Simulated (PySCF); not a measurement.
# The cost of calculations on C6H11BSi

C6H11BSi (SMILES CB(C)C1=CC=C[SiH2]1) has 19 atoms, and is taken here as neutral and with spin multiplicity 1. An NMR calculation at the PBE0/pcSseg-1 level (198 basis functions) needed 34 s in PySCF, on 1 thread of an Arm Neoverse V2. Every run below took under a minute.

Neighbour distances include: Si–C 1.88 to 1.91 Å, C–C 1.34 to 1.45 Å, B–C 1.53 to 1.58 Å, Si–H 1.47 Å. NMR calculations, computed with PySCF 2.14.0 (with in-house routines). Settings: density fitting.

| Method | Basis | Mean C shielding (ppm) | Mean H shielding (ppm) | HOMO–LUMO gap (eV) | Wall time | Hardware | Notes |
| --- | --- | --- | --- | --- | --- | --- | --- |
| HCTH407 | 6-31++G** (214 functions) | 98.3 | 28.49 | 3.02 | 28 s | 1 thread, Arm Neoverse V1 | continuum solvent, chloroform |
| PBE0 | pcSseg-1 (198 functions) | 79.0 | 28.41 | 4.81 | 34 s | 1 thread, Arm Neoverse V2 | also field gradients and a triplet excitation |

No cost ratio is given, since the runs differ in hardware and settings.

Each time is the wall time of a single run on a shared host, where other jobs can slow it. Results belong to these settings; their convergence is not shown here.
